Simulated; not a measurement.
# The cost of calculations on C8H18GeN2

C8H18GeN2 has 29 atoms, and is taken here as neutral and with spin multiplicity 3, which need not be its ground state. A run at the PBE0-D4/def2-TZVP level (466 basis functions) finished in 9.5 s, on one NVIDIA H100 GPU and 2 threads of an AMD EPYC 7R13 (Zen 3).

Neighbour distances include: Ge–N 1.85 to 1.87 Å, Ge–C 1.95 to 1.96 Å, C–N 1.45 Å, C–C 1.35 Å. Single points, run with an electronic-structure code. Settings: def2-TZVP (466 functions); unrestricted; no search from other starts; density fitting. Each run used one NVIDIA H100 GPU and 2 threads of an AMD EPYC 7R13 (Zen 3).

| Method | Energy (hartree) | Wall time | Notes |
| --- | --- | --- | --- |
| PBE-D4 | −2501.30024 | 6.5 s | started from an earlier run |
| r²SCAN-D4 | −2501.89489 | 10 s | started from an earlier run |
| PBE0-D4 | −2501.38021 | 9.5 s |  |

No ratio to PBE-D4 is drawn for r²SCAN-D4 or PBE0-D4, because of different settings or a start from an earlier run.

The PBE0-D4 run was launched with `dft run in.yaml --threads 2 --pin off --events-out ev --progress --plain --max-ram 32768MiB --backend cuda --devices 0, --max-vram 18GiB`.

Times are wall-clock times, each measured once on a host shared with other jobs, which makes it rough. Other jobs may have used the GPU too. The program was a development build of December 2026, and later builds may differ in speed. The results hold for the settings shown, and need not be converged.
